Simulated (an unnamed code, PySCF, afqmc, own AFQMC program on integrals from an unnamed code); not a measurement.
# Timings for BH2O: PBE, CCSDT(Q) and more

BH2O has 4 atoms, and is taken here as neutral and with spin multiplicity 2. A run at the CCSDT(Q)/cc-pVTZ level (88 basis functions) needed 12 s in the unnamed code, on one NVIDIA H100 GPU and 2 threads of an AMD EPYC 7R13 (Zen 3).

Neighbour distances: B–O 1.28 Å, B–H 1.21 Å. Single points, computed with the unnamed code.

| Method | Basis | Energy (hartree) | Correlation energy (hartree) | Dipole (D) | Wall time | Hardware | Notes |
| --- | --- | --- | --- | --- | --- | --- | --- |
| PBE | cc-pVTZ (88 functions) | −101.15720 | – | – | 1.2 s | 1 × NVIDIA H100 + 2 threads, AMD EPYC 7R13 (Zen 3) | unrestricted |
| revPBE | cc-pVTZ (88 functions) | −101.25269 | – | – | 1.0 s | 1 × NVIDIA H100 + 2 threads, AMD EPYC 7R13 (Zen 3) | unrestricted |
| r²SCAN | cc-pVTZ (88 functions) | −101.22735 | – | 1.49 | 1.4 s | 1 × NVIDIA H100 + 2 threads, AMD EPYC 7R13 (Zen 3) | unrestricted; also forces |
| HF | cc-pVTZ (88 functions) | −100.73953 | – | – | 0.73 s | 1 thread, AMD EPYC 7R13 (Zen 3) | unrestricted |
| B3LYP | cc-pVTZ (88 functions) | −101.29078 | – | – | 1.2 s | 1 × NVIDIA H100 + 2 threads, AMD EPYC 7R13 (Zen 3) | unrestricted |
| PBE0 | cc-pVTZ (88 functions) | −101.15895 | – | 1.43 | 1.4 s | 1 × NVIDIA H100 + 2 threads, AMD EPYC 7R13 (Zen 3) | unrestricted; also forces |
| ωB97M-V | cc-pVTZ (88 functions) | −101.23690 | – | 1.38 | 1.7 s | 1 × NVIDIA H100 + 2 threads, AMD EPYC 7R13 (Zen 3) | unrestricted; also forces |
| B2PLYP | cc-pVTZ (88 functions) | −101.20199 | – | – | 1.2 s | 1 × NVIDIA H100 + 2 threads, AMD EPYC 7R13 (Zen 3) | 2 frozen orbitals; unrestricted |
| RPA@PBE | cc-pVTZ (88 functions) | −101.24698 | −0.55241 | – | 1.7 s | 1 × NVIDIA H100 + 2 threads, AMD EPYC 7R13 (Zen 3) | 2 frozen orbitals; unrestricted |
| MRCISD+Q(3,5) | STO-3G (12 functions) | −99.47992 | – | – | 0.45 s | 1 thread, Intel Xeon at 2.6 GHz | frozen core; restricted open-shell |
| CCSD(T) | cc-pVTZ (88 functions) | −101.07695 | −0.33741 | – | 3.6 s | 1 × NVIDIA H100 + 2 threads, AMD EPYC 7R13 (Zen 3) | 2 frozen orbitals; unrestricted; also forces |
| CCSD(T) | def2-QZVPP (174 functions) | −101.10683 | −0.35812 | – | 6.5 s | 1 × NVIDIA H100 + 1 thread, AMD EPYC 7R13 (Zen 3) | 2 frozen orbitals; unrestricted |
| CCSDT(Q) | cc-pVTZ (88 functions) | −101.07891 | −0.33937 | – | 12 s | 1 × NVIDIA H100 + 2 threads, AMD EPYC 7R13 (Zen 3) | 2 frozen orbitals; unrestricted |

No ratio to PBE/cc-pVTZ is drawn for the higher levels, because of different hardware or settings or searches for a lower state. CCSDT(Q)/cc-pVTZ lies 1.96 millihartree below CCSD(T)/cc-pVTZ.

The geometry is the same as above. Single points, run with afqmc (an in-house AFQMC program). Settings: cc-pVDZ (38 functions); unrestricted; 11 correlated electrons; integrals made beforehand.

| Method | Energy (hartree) | Hardware | Notes |
| --- | --- | --- | --- |
| AFQMC/HF | −100.98328 | 1 thread, Arm Neoverse V1 | phaseless, with the HF trial state; statistical error 2.17 millihartree |
| AFQMC/HF | −100.98251 | 1 × NVIDIA H100 + 2 threads, AMD EPYC 7R13 (Zen 3) | phaseless, with the HF trial state; statistical error 0.97 millihartree |

Neighbour distances: B–O 1.28 Å, B–H 1.21 Å. Single points, computed with PySCF 2.14.0. Settings: STO-3G (12 functions); unrestricted.

| Method | Energy (hartree) | Correlation energy (hartree) | Dipole (D) | Hardware | Notes |
| --- | --- | --- | --- | --- | --- |
| PBE | −99.77501 | – | 0.28 | 1 thread, Arm Neoverse V1 |  |
| r²SCAN | −99.85768 | – | 0.26 | 1 thread, Arm Neoverse V1 |  |
| HF | −99.38564 | – | 0.21 | 1 thread, Arm Neoverse V2 |  |
| PBE0 | −99.79169 | – | 0.23 | 1 thread, Arm Neoverse V1 |  |
| B2PLYP | −99.75409 | – | – | 1 thread, Arm Neoverse V1 | 2 frozen orbitals |
| MP2 | −99.45048 | −0.06484 | – | 1 thread, Arm Neoverse V1 | 2 frozen orbitals |
| CISD | −99.47305 | −0.08741 | – | 1 thread, Arm Neoverse V1 | 2 frozen orbitals |
| CCSD(T) | −99.47976 | −0.09412 | – | 1 thread, Arm Neoverse V1 | 2 frozen orbitals |
| CCSDT | −99.48059 | −0.09495 | – | 1 thread, Arm Neoverse V1 | 2 frozen orbitals |

No ratio to PBE is drawn for the higher levels, because of a very short run. CCSDT lies 0.83 millihartree below CCSD(T).

The geometry is the same as just above. Single points, computed with the unnamed code. Settings: STO-3G (12 functions); unrestricted. Each run used 1 thread of an Arm Neoverse V2.

| Method | Energy (hartree) | Wall time | Notes |
| --- | --- | --- | --- |
| PBE | −99.77501 | 0.80 s |  |
| full CI | −99.48053 | 0.36 s | 2 frozen orbitals |

The CCSDT(Q)/cc-pVTZ run was launched with `dft run in.yaml --threads 2 --pin off --events-out ev --progress --plain --max-ram 15360MiB --backend cuda --devices 0, --max-vram 18GiB`.

Times are wall-clock times, each measured once on a host shared with other jobs, which makes it rough. Other jobs may have used the GPU too. The times of the unnamed code are those of a development build of December 2026. Unless noted, its times include a search for a lower state from other starts. The results hold for the settings shown, and need not be converged.
